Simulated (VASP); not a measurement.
# How long does r²SCAN take for GaHI?

The system is a periodic cell of composition GaHI. A run at the r²SCAN level (6 atoms, 4×4×3 shifted k mesh) took 3.5 min in VASP, with 1 MPI rank on an Intel Xeon Platinum 8375C (Ice Lake). Every run below took under five minutes.

Cell: 6 atoms, space group P1, edges of 4.322, 4.324 and 7.012 Å, angles of 89.3°, 90.1° and 90°, 21.84 Å³ per atom. Single points with forces and stress, run with VASP 6.6.1. Settings: a 4×4×3 shifted k mesh; no spin polarisation. Each one ran with 1 MPI rank on an Intel Xeon Platinum 8375C (Ice Lake).

| Method | Basis | Gap (eV) | Pressure (GPa) | Largest force (eV/Å) | Wall time |
| --- | --- | --- | --- | --- | --- |
| RPBE | PAW (Ga_d, H, I), 500 eV | none | 0.1 | 1.045 | 58 s |
| r²SCAN | PAW (Ga_d, H, I), 550 eV | none | −2.0 | 1.083 | 3.5 min |

No ratio is drawn from the two times, since the runs differ in settings. The forces show that the atoms are well away from equilibrium. The time of r²SCAN includes a first step with PBE, which took 58 s.

Each step of the r²SCAN run was launched with `mpirun -np 1 vasp_std > vasp.out`.

Times are wall-clock times, each measured once on a shared host, where other jobs can slow it. Results belong to these settings; their convergence is not shown here.
